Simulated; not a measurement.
C6H12 at 8 levels of theory: results, times and hardware

C6H12 has 18 atoms, and is taken here with a charge of +1 and with spin multiplicity 2. A run at the CCSD(T)/def2-TZVPP level (354 basis functions) took 66 s, on one NVIDIA H100 GPU and 2 threads of an AMD EPYC 7R13 (Zen 3).

Neighbour distances: C–C 1.33 to 1.53 Å, C–H 1.08 to 1.09 Å. Single points, run with an electronic-structure code. Settings: unrestricted. Each run used one NVIDIA H100 GPU and 2 threads of an AMD EPYC 7R13 (Zen 3).

Method     Basis                       Energy (hartree)  Correlation energy (hartree)  Wall time  Notes
PBE-D4     def2-TZVPP (354 functions)  −235.25950        –                             5.5 s
r²SCAN-D4  def2-TZVPP (354 functions)  −235.44161        –                             9.0 s
B3LYP-D4   def2-TZVPP (354 functions)  −235.61790        –                             3.7 s
PBE0-D4    def2-TZVPP (354 functions)  −235.29999        –                             9.0 s
ωB97M-V    def2-TZVPP (354 functions)  −235.44618        –                             6.0 s
B2PLYP     def2-TZVPP (354 functions)  −235.35218        –                             5.5 s      6 frozen orbitals
MP2        def2-QZVPP (702 functions)  −235.01263        −1.03768                      7.0 s      6 frozen orbitals
CCSD(T)    def2-TZVPP (354 functions)  −235.05232        −1.08850                      66 s       6 frozen orbitals

No ratio to PBE-D4/def2-TZVPP is drawn for the higher levels, because of different settings or searches for a lower state.

The CCSD(T)/def2-TZVPP run was launched with:
    dft run in.yaml --threads 2 --pin off --events-out ev --progress --plain --max-ram 22528MiB --backend cuda --devices 0, --max-vram 18GiB

Each time is the wall time of a single run on a host shared with other jobs, which makes it rough. Other jobs may have used the GPU too. The times of the program are those of a development build of December 2026. Unless noted, its times include a search for a lower state from other starts. Results belong to these settings; their convergence is not shown here.
